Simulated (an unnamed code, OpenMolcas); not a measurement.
The cost of calculations on C2H5BN

C2H5BN (SMILES B[N]C=C) has 9 atoms, and is taken here as neutral and with spin multiplicity 2. A run at the CCSD(T)/def2-SVP level (81 basis functions) took 16 s in the unnamed code, on 1 thread of an Arm Neoverse V2.

Neighbour distances include: C–N 1.29 Å, B–N 1.35 Å, C–C 1.40 Å, C–H 1.09 to 1.10 Å. Single points, computed with the unnamed code. Settings: def2-SVP (81 functions); unrestricted. Each one ran with 1 thread of an Arm Neoverse V2.

Method   Energy (hartree)  Correlation energy (hartree)  Wall time  Notes
BLYP     −158.59056        –                             2.4 s
SVWN5    −157.18269        –                             1.1 s
r²SCAN   −158.56085        –                             5.4 s
HF       −157.63660        –                             0.74 s
B3LYP    −158.66852        –                             2.9 s
PBE0-D4  −158.46460        –                             2.7 s
ωB97M-V  −158.57079        –                             11 s
B2PLYP   −158.47557        –                             3.9 s      4 frozen orbitals
MP2      −158.10944        −0.47283                      0.88 s     4 frozen orbitals
RPA@PBE  −158.42777        −0.84205                      3.3 s      4 frozen orbitals
CCSD(T)  −158.18573        −0.54913                      16 s       4 frozen orbitals

No ratio to BLYP is drawn for the higher levels, because of different settings or searches for a lower state. ⟨S²⟩ of the unrestricted determinant reaches 0.97, against 0.75 for a pure spin state. MP2 gives 86 % of the correlation energy of CCSD(T).

Another geometry was used too. Neighbour distances include: C–N 1.28 Å, B–N 1.34 Å, C–C 1.39 Å, C–H 1.08 to 1.09 Å. Single points, run with OpenMolcas 26.06. Settings: def2-SVPD (120 functions); unrestricted. Hardware for each run: 1 thread of an Intel Xeon Platinum 8259CL (Cascade Lake).

Method  Energy (hartree)  Dipole (D)  Notes
PBE     −158.45139        2.17        also forces
r²SCAN  −158.56700        2.25
HF      −157.64197        2.26        also forces
B3LYP   −158.67742        2.31        also forces

On like hardware and at like settings, B3LYP took about as long as PBE. No ratio to PBE is drawn for r²SCAN, since the runs differ in settings. ⟨S²⟩ of the unrestricted determinant reaches 0.96, against 0.75 for a pure spin state.

The CCSD(T)/def2-SVP run was launched with:
    dft run job.yaml --threads 1 --pin off --max-ram 3480MiB --events-out events.jsonl --progress --plain --runs-dir runs

Times are wall-clock times, each measured once on a shared host, where other jobs can slow it. The unnamed code was a development build of December 2026, and later builds may differ in speed. Unless noted, its times include a search for a lower state from other starts. Results belong to these settings; their convergence is not shown here.
